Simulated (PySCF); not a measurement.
Timings for C2H8B2S: PBE, B3LYP and more

C2H8B2S (SMILES BB(C)SC) has 13 atoms, and is taken here as neutral and with spin multiplicity 1. An NMR calculation at the B3LYP/pcSseg-2 level (299 basis functions) took 38 s in PySCF, on 1 thread of an Arm Neoverse V2. Every run below took under a minute.

Neighbour distances include: C–S 1.82 Å, B–S 1.79 Å, B–C 1.58 Å, B–B 1.67 Å. NMR calculations, run with PySCF 2.14.0 (with in-house routines). Settings: pcSseg-2 (299 functions); density fitting.

Method  Mean C shielding (ppm)  Mean H shielding (ppm)  HOMO–LUMO gap (eV)  Wall time  Hardware
BLYP    162.7                   27.74                   3.53                48 s       1 thread, Arm Neoverse V2
PBE     166.8                   27.43                   3.52                50 s       1 thread, Arm Neoverse V2
B3LYP   167.5                   27.84                   5.20                38 s       1 thread, Arm Neoverse V2
PBE0    172.2                   27.63                   5.64                41 s       1 thread, Arm Neoverse V1

On like hardware and at like settings, B3LYP took about 0.77 times as long as PBE. A ratio under one can come from fewer iterations or a quieter host. No ratio to PBE is drawn for PBE0, since the runs differ in hardware.

Times are wall-clock times, each measured once on a host shared with other jobs, which makes it rough. The results hold for the settings shown, and need not be converged.
